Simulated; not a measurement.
# What PBEsol and HSE06 cost for Si46C48Sb

The system is a supercell of composition Si46C48Sb with a charge of −1 per cell. A run at the HSE06 level (95 atoms, 1×1×1 shifted k mesh) needed 35 s, on one NVIDIA H100 GPU and 4 threads of an AMD EPYC 7R13 (Zen 3). Every run below took under five minutes.

Cell: 95 atoms, edges of 9.234, 10.663 and 10.076 Å, angles of 90°, 10.44 Å³ per atom. Single point with forces, populations and analysis of states, run with an electronic-structure code. Settings: plane waves to 420 eV with PAW; a 1×1×1 shifted k mesh; no spin polarisation; symmetry off. HSE06 took 35 s on one NVIDIA H100 GPU and 4 threads of an AMD EPYC 7R13 (Zen 3). Result: largest force 0.191 eV/Å.

At one k point in this cell, the results of HSE06 may be off.

Starting cell: 95 atoms, edges of 9.234, 10.663 and 10.076 Å, angles of 90°, 10.44 Å³ per atom. Its atoms' positions may differ from those above. Relaxation of the atoms, computed with an electronic-structure code. Further output: populations. Settings: plane waves to 420 eV with PAW; a 1×1×1 shifted k mesh; spin-polarised; symmetry off. PBEsol took 2.2 min on 7 threads of an Arm Neoverse V2. Result: gap 0.12 eV, net moment 2.00 μB.

The HSE06 run was launched with `dft run in.yaml --threads 4 --pin off --max-ram 42750MiB --runs-dir r --events-out ev --progress --plain --backend cuda --devices 0, --max-vram 37GiB`.

Each time is the wall time of a single run on a shared host, where other jobs can slow it. Other jobs may have used the GPU too. The times of the program are those of a development build of December 2026. With spin, its times can include a search for a lower state. Gaps lie between the cell's highest filled and lowest empty level on the k mesh. Results belong to these settings; their convergence is not shown here.
